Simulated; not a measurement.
# W24HS48: results and run times by method

The system is a supercell of composition W24HS48. A run at the HSE06 level (73 atoms, 1×1×1 shifted k mesh) took 97 s, on one NVIDIA H100 GPU and 4 threads of an AMD EPYC 7R13 (Zen 3), building on an earlier run.

Cell: 73 atoms, edges of 10.833, 10.833 and 12.165 Å, angles of 90°, 90° and 120°, 16.93 Å³ per atom. Single points with forces, run with an electronic-structure code. Settings: spin-polarised; total moment held. Hardware for each run: one NVIDIA H100 GPU and 4 threads of an AMD EPYC 7R13 (Zen 3).

| Method | Basis | k mesh | Gap (eV) | Largest force (eV/Å) | Net moment (μB) | Wall time | Notes |
| --- | --- | --- | --- | --- | --- | --- | --- |
| PBE | PAW (an earlier set), 420 eV | 2×2×2 shifted | 0.24 | 0.074 | 1.00 | 26 s | started from an earlier run; also populations, field gradients and analysis of states |
| r²SCAN | PAW (an earlier set), 500 eV | 2×2×2 shifted | 0.49 | 0.287 | 1.00 | 22 s |  |
| HSE06 | PAW (an earlier set), 420 eV | 1×1×1 shifted | – | 0.529 | – | 97 s | started from an earlier run; also populations, field gradients and analysis of states |

No ratio to PBE is drawn for r²SCAN or HSE06, since the runs differ in settings. At one k point in this cell, the results of HSE06 may be off.

Each time is the wall time of a single run on a host shared with other jobs, which makes it rough. Other jobs may have used the GPU too. The times of the program are those of a development build of December 2026. With spin, its times can include a search for a lower state. Gaps lie between the cell's highest filled and lowest empty level on the k mesh. The results hold for the settings shown, and need not be converged.
